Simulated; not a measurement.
What PBE and MP2 cost for Fe3S4

Fe3S4 has 7 atoms, and is taken here as neutral and with spin multiplicity 1. A run at the MP2/def2-TZVP level (283 basis functions) finished in 3.9 min, on 4 threads of an Arm Neoverse V2, building on an earlier run.

Neighbour distances: Fe–Fe 2.23 to 2.30 Å, Fe–S 2.09 to 2.23 Å. Single points, run with an electronic-structure code. Settings: def2-TZVP (283 functions); no search from other starts; started from an earlier run. Each one ran with 4 threads of an Arm Neoverse V2.

Method     Energy (hartree)  Correlation energy (hartree)  HOMO–LUMO gap (eV)  Dipole (D)  Wall time  Notes
PBE-D4     −5382.89531       –                             –                   1.67        34 s       also forces
r²SCAN-D4  −5384.00395       –                             0.08                –           26 s
HF         −5376.95217       –                             6.05                –           3.5 min
PBE0-D4    −5382.76765       –                             2.18                –           2.0 min
ωB97M-V    −5383.65966       –                             6.41                –           2.2 min
ωB97X-V    −5383.25235       –                             6.47                –           92 s
MP2        −5379.36092       −2.40874                      –                   –           3.9 min    35 frozen orbitals

No ratio to PBE-D4 is drawn for the higher levels, since the runs differ in settings.

The MP2 run was launched with:
    dft run in.yaml --threads 4 --pin off --events-out ev --progress --plain --max-ram 4787MiB

Each time is the wall time of a single run on a host shared with other jobs, which makes it rough. The program was a development build of December 2026, and later builds may differ in speed. Results belong to these settings; their convergence is not shown here.
